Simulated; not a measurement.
# CH4BTe at 6 levels of theory: results, times and hardware

CH4BTe has 7 atoms, and is taken here with a charge of +1 and with spin multiplicity 1. A run at the CCSD(T)/def2-TZVPP level (168 basis functions) took 18 s, on 2 threads of an Intel Xeon 6975P-C (Granite Rapids).

Neighbour distances: C–Te 1.95 Å, B–Te 2.23 Å, C–H 1.09 Å, B–H 1.18 to 1.19 Å. Single points, computed with an electronic-structure code. Settings: def2-TZVPP (168 functions); core potential. Hardware for each run: 2 threads of an Intel Xeon 6975P-C (Granite Rapids).

| Method | Energy (hartree) | Correlation energy (hartree) | HOMO–LUMO gap (eV) | Wall time | Notes |
| --- | --- | --- | --- | --- | --- |
| PBE-D4 | −332.95308 | – | – | 0.90 s |  |
| r²SCAN-D4 | −333.11649 | – | – | 1.6 s |  |
| B3LYP-D4 | −333.16347 | – | – | 1.2 s |  |
| PBE0-D4 | −332.97968 | – | 4.70 | 1.2 s |  |
| ωB97M-V | −332.98289 | – | – | 3.4 s |  |
| CCSD(T) | −332.32383 | −0.74264 | – | 18 s | 6 frozen orbitals |

At the same numerical settings on the same kind of machine, ωB97M-V took about 2.0 times as long as r²SCAN-D4, and CCSD(T) about 11 times.

The CCSD(T) run was launched with `dft run in.yaml --threads 2 --pin off --events-out ev --progress --plain --max-ram 4352MiB`.

Each time is the wall time of a single run on a shared host, where other jobs can slow it. The times of the program are those of a development build of December 2026. Unless noted, its times include a search for a lower state from other starts. The results hold for the settings shown, and need not be converged.
